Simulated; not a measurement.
# InGaH3O2 at 4 levels of theory: results, times and hardware

InGaH3O2 (SMILES [OH]1->[GaH][OH]->[In]1) has 7 atoms, and is taken here as neutral and with spin multiplicity 2. A run at the CCSD(T)/def2-SVP level (101 basis functions) took 51 s, on 2 threads of an Arm Neoverse V2. Every run below took under a minute.

Neighbour distances: In–O 2.25 Å, Ga–O 1.94 Å, Ga–H 1.61 Å, O–H 0.96 Å. Single points, run with an electronic-structure code. Settings: unrestricted; core potential. Each run used 2 threads of an Arm Neoverse V2.

| Method | Basis | Energy (hartree) | Correlation energy (hartree) | Dipole (D) | Wall time | Notes |
| --- | --- | --- | --- | --- | --- | --- |
| PBE0 | def2-TZVPD (217 functions) | −2266.97572 | – | 2.20 | 16 s | also forces |
| MP2 | def2-TZVPP (202 functions) | −2265.07332 | −0.97905 | – | 14 s | 15 frozen orbitals |
| CCSD(T) | def2-SVP (101 functions) | −2264.33938 | −0.68718 | – | 51 s | 15 frozen orbitals |

No ratio to PBE0/def2-TZVPD is drawn for MP2/def2-TZVPP or CCSD(T)/def2-SVP, since the runs differ in settings.

Another geometry was used too. Neighbour distances: In–O 2.36 Å, Ga–O 2.01 Å, Ga–H 1.84 Å, O–H 0.96 Å. Single point, computed with an electronic-structure code. Settings: def2-SVP (101 functions); unrestricted; no search from other starts; core potential. r²SCAN-D4 took 5.4 s on 2 threads of an Arm Neoverse V2. Result: energy −2266.93119 hartree.

The CCSD(T)/def2-SVP run was launched with `dft run input.yaml --threads 2 --pin off --max-ram 4350MiB --events-out events.jsonl --progress --plain --runs-dir runs`.

Each time is the wall time of a single run on a host shared with other jobs, which makes it rough. The program was a development build of December 2026, and later builds may differ in speed. Unless noted, its times include a search for a lower state from other starts. Results belong to these settings; their convergence is not shown here.
